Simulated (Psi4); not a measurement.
# What revPBE and B2PLYP cost for C3H2Cl

C3H2Cl has 6 atoms, and is taken here with a charge of +1 and with spin multiplicity 1. A run at the B2PLYP/aug-cc-pVDZ level (114 basis functions) took 29 s in Psi4, on 1 thread of an Intel Xeon Platinum 8488C (Sapphire Rapids). Every run below took under five minutes.

Neighbour distances: C–Cl 1.71 Å, C–C 1.22 to 1.36 Å, C–H 1.05 to 1.08 Å. Single points, computed with Psi4 1.11. Settings: aug-cc-pVDZ (114 functions).

| Method | Energy (hartree) | HOMO–LUMO gap (eV) | Wall time | Hardware | Notes |
| --- | --- | --- | --- | --- | --- |
| revPBE | −575.21067 | 2.55 | 43 s | 1 thread, AMD EPYC 7R43 (Zen 3) |  |
| r²SCAN | −575.21086 | 2.89 | 1.7 min | 1 thread, AMD EPYC 7R43 (Zen 3) | also forces |
| ωB97M-V | −575.23927 | 9.01 | 3.0 min | 1 thread, Intel Xeon Platinum 8488C (Sapphire Rapids) |  |
| B2PLYP | −575.05116 | – | 29 s | 1 thread, Intel Xeon Platinum 8488C (Sapphire Rapids) | 8 frozen orbitals |

With matching settings and hardware, B2PLYP took about 0.16 times as long as ωB97M-V. A ratio under one can come from fewer iterations or a quieter host.

The B2PLYP run was launched with `python run.py`.

Times are wall-clock times, each measured once on a host shared with other jobs, which makes it rough. The results hold for the settings shown, and need not be converged.
